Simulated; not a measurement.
Timings for SiPH: PBE, CCSD(T) and more

SiPH has 3 atoms, and is taken here as neutral and with spin multiplicity 3, which need not be its ground state. A run at the CCSD(T)/def2-QZVPP level (170 basis functions) took 93 s, on 4 threads of an Arm Neoverse V2. Every run below took under five minutes.

Neighbour distances: Si–P 1.94 Å, Si–H 1.48 Å. Single points, run with an electronic-structure code.

Method         Basis                       Energy (hartree)  Correlation energy (hartree)  Wall time  Hardware                                            Notes
BLYP           6-31G (28 functions)        −631.19763        –                             9.0 s      1 thread, Intel Xeon at 2.5 GHz                     unrestricted
PBE            6-31G (28 functions)        −630.89366        –                             8.5 s      1 thread, Intel Xeon at 2.5 GHz                     unrestricted
B97M-V         6-31G (28 functions)        −631.03697        –                             28 s       1 thread, Intel Xeon at 2.5 GHz                     unrestricted
r²SCAN         6-31G (28 functions)        −631.14503        –                             8.0 s      1 thread, Intel Xeon at 2.5 GHz                     unrestricted
HF             6-31G (28 functions)        −630.00889        –                             2.1 s      1 thread, Intel Xeon at 2.5 GHz                     unrestricted
B3LYP          6-31G (28 functions)        −631.23168        –                             7.0 s      1 thread, Intel Xeon at 2.5 GHz                     unrestricted
PBE0           6-31G (28 functions)        −630.94444        –                             6.5 s      1 thread, Intel Xeon at 2.5 GHz                     unrestricted
ωB97M-V        6-31G (28 functions)        −631.14542        –                             15 s       1 thread, Intel Xeon at 2.5 GHz                     unrestricted
B2PLYP         6-31G (28 functions)        −630.89804        –                             5.5 s      1 thread, Intel Xeon at 2.5 GHz                     10 frozen orbitals; unrestricted
MP2            6-31G (28 functions)        −630.08625        −0.08107                      4.9 s      1 thread, Intel Xeon at 2.5 GHz                     10 frozen orbitals; restricted open-shell; also forces
RPA@PBE        6-31G (28 functions)        −630.16381        −0.16875                      13 s       1 thread, Intel Xeon at 2.5 GHz                     10 frozen orbitals; unrestricted
MRCISD+Q(2,6)  cc-pVDZ (41 functions)      −630.31370        –                             22 s       1 thread, Intel Xeon at 2.5 GHz                     frozen core; restricted open-shell; density fitting
CCSD(T)        6-31G (28 functions)        −630.12649        −0.11760                      18 s       1 thread, Intel Xeon at 2.5 GHz                     10 frozen orbitals; unrestricted
CCSD(T)        def2-TZVPP (98 functions)   −630.38284        −0.26002                      34 s       1 × NVIDIA H100 + 2 threads, AMD EPYC 7R13 (Zen 3)  10 frozen orbitals; unrestricted
CCSD(T)        def2-QZVPP (170 functions)  −630.41626        −0.27518                      93 s       4 threads, Arm Neoverse V2                          10 frozen orbitals; unrestricted

No ratio to PBE/6-31G is drawn for the higher levels, because of different hardware or settings or searches for a lower state. ⟨S²⟩ of the unrestricted determinant reaches 2.16, against 2.00 for a pure spin state. The T1 diagnostic reaches 0.047, so coupled cluster is less dependable here than usual.

The CCSD(T)/def2-QZVPP run was launched with:
    dft run in.yaml --threads 4 --pin off --events-out ev --progress --plain --max-ram 9574MiB

Each time is the wall time of a single run on a shared host, where other jobs can slow it. Other jobs may have used the GPU too. The program was a development build of December 2026, and later builds may differ in speed. Unless noted, its times include a search for a lower state from other starts. Results belong to these settings; their convergence is not shown here.
